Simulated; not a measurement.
# C2H7AlSi at 11 levels of theory: results, times and hardware

C2H7AlSi (SMILES C[SiH]1[CH2][AlH]1) has 11 atoms, and is taken here as neutral and with spin multiplicity 1. A run at the CCSD(T)/def2-TZVPP level (244 basis functions) took 4.6 min, on 2 threads of an AMD EPYC 9B14. Every run below took under five minutes.

Neighbour distances include: Al–Si 2.33 Å, Si–C 1.87 to 1.91 Å, Al–C 1.96 Å, Si–H 1.49 Å. Single points, computed with an electronic-structure code. Hardware for each run: 2 threads of an AMD EPYC 9B14.

| Method | Basis | Energy (hartree) | Correlation energy (hartree) | HOMO–LUMO gap (eV) | Dipole (D) | Wall time | Notes |
| --- | --- | --- | --- | --- | --- | --- | --- |
| LDA | def2-TZVPP (244 functions) | −609.35854 | – | 2.27 | – | 1.5 s |  |
| BLYP-D4 | def2-TZVPP (244 functions) | −612.30891 | – | 2.40 | – | 2.2 s |  |
| B97M-V | def2-TZVPP (244 functions) | −612.22137 | – | 2.69 | – | 9.0 s |  |
| r²SCAN-D4 | def2-TZVPP (244 functions) | −612.24200 | – | 2.81 | 0.67 | 4.7 s | also forces |
| HSE06-D4 | def2-TZVPP (244 functions) | −611.99652 | – | 3.35 | – | 3.6 s |  |
| PBE0-D4 | def2-TZVPP (244 functions) | −612.01490 | – | 4.11 | – | 3.2 s |  |
| r²SCAN0-D4 | def2-TZVPP (244 functions) | −612.22716 | – | 4.35 | – | 5.0 s |  |
| B2PLYP | def2-TZVPP (244 functions) | −612.02374 | – | – | – | 6.0 s | 12 frozen orbitals |
| MP2 | def2-QZVPP (464 functions) | −611.25826 | −0.58566 | – | – | 21 s | 12 frozen orbitals |
| RPA@PBE | def2-TZVPP (244 functions) | −611.59108 | −0.98635 | – | – | 5.5 s | 12 frozen orbitals |
| CCSD(T) | def2-TZVPP (244 functions) | −611.27801 | −0.62476 | – | – | 4.6 min | 12 frozen orbitals |

At the same numerical settings on the same kind of machine, B2PLYP/def2-TZVPP took about 4.0 times as long as LDA/def2-TZVPP, RPA@PBE/def2-TZVPP about 3.7 times and CCSD(T)/def2-TZVPP about 180 times. No ratio to LDA/def2-TZVPP is drawn for r²SCAN-D4/def2-TZVPP or MP2/def2-QZVPP, since the runs differ in settings.

The CCSD(T)/def2-TZVPP run was launched with `dft run in.yaml --threads 2 --pin off --events-out ev --progress --plain --max-ram 4352MiB`.

Each time is the wall time of a single run on a host shared with other jobs, which makes it rough. The program was a development build of December 2026, and later builds may differ in speed. Unless noted, its times include a search for a lower state from other starts. The results hold for the settings shown, and need not be converged.
